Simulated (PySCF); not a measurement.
# Timings for C4H6N2O2SSi: CAM-B3LYP and PBE0

C4H6N2O2SSi (SMILES COC(=O)c1nnsc1[SiH3]) has 16 atoms, and is taken here as neutral and with spin multiplicity 1. An NMR calculation at the PBE0/pcSseg-1 level (214 basis functions) took 58 s in PySCF, on 1 thread of an Arm Neoverse V1.

Neighbour distances include: N–S 1.73 Å, C–S 1.69 Å, Si–C 1.89 Å, C–O 1.21 to 1.42 Å. TDDFT calculation with polarisability, run with PySCF 2.14.0 (with in-house routines). Settings: def2-SVPD (265 functions); density fitting; continuum solvent, chloroform. CAM-B3LYP (6 singlets) took 83 s on 1 thread of an Arm Neoverse V1. Result: lowest singlet excitation 4.21 eV, HOMO–LUMO gap 8.19 eV.

The geometry is the same as above. NMR calculation with field gradients and fields on a grid, run with PySCF 2.14.0 (with in-house routines). Settings: pcSseg-1 (214 functions); density fitting. PBE0 took 58 s on 1 thread of an Arm Neoverse V1. Result: mean C shielding 48.5 ppm, mean H shielding 26.82 ppm, HOMO–LUMO gap 5.65 eV.

Times are wall-clock times, each measured once on a shared host, where other jobs can slow it. The results hold for the settings shown, and need not be converged.
